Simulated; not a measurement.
The cost of calculations on HClF2

HClF2 (SMILES Cl.FF) has 4 atoms, and is taken here as neutral and with spin multiplicity 1. A run at the CCSD(T)/def2-TZVPPD level (148 basis functions) needed 20 s, on 2 threads of an Arm Neoverse V1.

Neighbour distances: F–F 1.38 Å, Cl–H 1.28 Å. No bond of normal length joins HCl and F2, which come within 2.38 Å. Single points, run with an electronic-structure code. Each one ran with 2 threads of an Arm Neoverse V1.

Method     Basis                        Energy (hartree)  Correlation energy (hartree)  Wall time  Notes
PBE-D4     def2-TZVPPD (148 functions)  −660.05467        –                             1.0 s
revPBE-D4  def2-TZVPPD (148 functions)  −660.28462        –                             0.95 s
B97M-V     def2-TZVPPD (148 functions)  −660.22735        –                             3.9 s
r²SCAN-D4  def2-TZVPPD (148 functions)  −660.30631        –                             2.2 s
HF         STO-3G (20 functions)        −651.11153        –                             0.10 s
B3LYP-D4   def2-TZVPPD (148 functions)  −660.43980        –                             1.7 s
HSE06-D4   def2-TZVPPD (148 functions)  −660.06220        –                             1.6 s
ωB97M-V    def2-TZVPPD (148 functions)  −660.34504        –                             4.0 s
B2PLYP     def2-TZVPPD (148 functions)  −660.18562        –                             2.6 s      7 frozen orbitals
MP2        def2-QZVPPD (244 functions)  −659.67753        −0.78902                      5.5 s      7 frozen orbitals
CCSD(T)    def2-TZVPPD (148 functions)  −659.64428        −0.77584                      20 s       7 frozen orbitals

At the same numerical settings on the same kind of machine, ωB97M-V/def2-TZVPPD took about 4.0 times as long as PBE-D4/def2-TZVPPD, B2PLYP/def2-TZVPPD about 2.6 times and CCSD(T)/def2-TZVPPD about 20 times. No ratio to PBE-D4/def2-TZVPPD is drawn for MP2/def2-QZVPPD, since the runs differ in settings.

The CCSD(T)/def2-TZVPPD run was launched with:
    dft run in.yaml --threads 2 --pin off --events-out ev --progress --plain --max-ram 5222MiB

Times are wall-clock times, each measured once on a host shared with other jobs, which makes it rough. The times of the program are those of a development build of December 2026. Unless noted, its times include a search for a lower state from other starts. Results belong to these settings; their convergence is not shown here.
